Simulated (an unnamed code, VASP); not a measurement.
# LuTlTe2: results and run times by method

The system is a crystal of composition LuTlTe2. A relaxation of cell and atoms at the r²SCAN+rVV10 level (8 atoms, 6×6×2 k mesh) took 1.7 min in the unnamed code, on 4 threads of an Intel Xeon Platinum 8259CL (Cascade Lake).

Starting cell: 8 atoms, space group P6_3/mmc, edges of 4.190, 4.190 and 16.727 Å, angles of 90°, 90° and 120°, 31.78 Å³ per atom. Relaxation of cell and atoms, computed with the unnamed code. Settings: plane waves to 500 eV with PAW; a 6×6×2 k mesh; no spin polarisation. r²SCAN+rVV10 took 1.7 min on 4 threads of an Intel Xeon Platinum 8259CL (Cascade Lake). Result: relaxed volume 32.78 Å³/atom, gap 0.19 eV.

The cell is the same as at the start above. Single point with forces and stress, run with VASP 6.6.1. Settings: plane waves to 600 eV with PAW (Lu, Te, Tl_d); a 6×6×2 k mesh; no spin polarisation; PBEsol. Result: no gap, pressure 0.1 GPa, largest force 0.029 eV/Å.

The r²SCAN+rVV10 run was launched with `dft run input.yaml --threads 4 --pin off --max-ram 4608MiB --backend cpu --events-out ev --progress --plain --runs-dir out`.

Each time is the wall time of a single run on a shared host, where other jobs can slow it. The unnamed code was a development build of December 2026, and later builds may differ in speed. Gaps are read on the k mesh, which can miss the band edges. The results hold for the settings shown, and need not be converged.
